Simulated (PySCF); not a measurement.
# How long does PBE0 take for C4H8F2O2Si?

C4H8F2O2Si (SMILES FC(F)C1CO[SiH2]OC1) has 17 atoms, and is taken here as neutral and with spin multiplicity 1. An NMR calculation at the PBE0/pcSseg-1 level (200 basis functions) took 25 s in PySCF, on 1 thread of an Arm Neoverse V2. Every run below took under a minute.

Neighbour distances include: Si–O 1.66 to 1.67 Å, C–F 1.35 to 1.36 Å, C–O 1.41 Å, C–C 1.51 to 1.53 Å. NMR calculations, run with PySCF 2.14.0 (with in-house routines). Settings: pcSseg-1 (200 functions); density fitting. Hardware for each run: 1 thread of an Arm Neoverse V2.

| Method | Mean C shielding (ppm) | Mean H shielding (ppm) | HOMO–LUMO gap (eV) | Wall time | Notes |
| --- | --- | --- | --- | --- | --- |
| KT3 | 108.5 | 27.01 | 6.56 | 37 s |  |
| PBE0 | 111.0 | 26.85 | 8.89 | 25 s | continuum solvent, dimethylsulfoxide |

No cost ratio is given, since the runs differ in settings.

Each time is the wall time of a single run on a host shared with other jobs, which makes it rough. The results hold for the settings shown, and need not be converged.
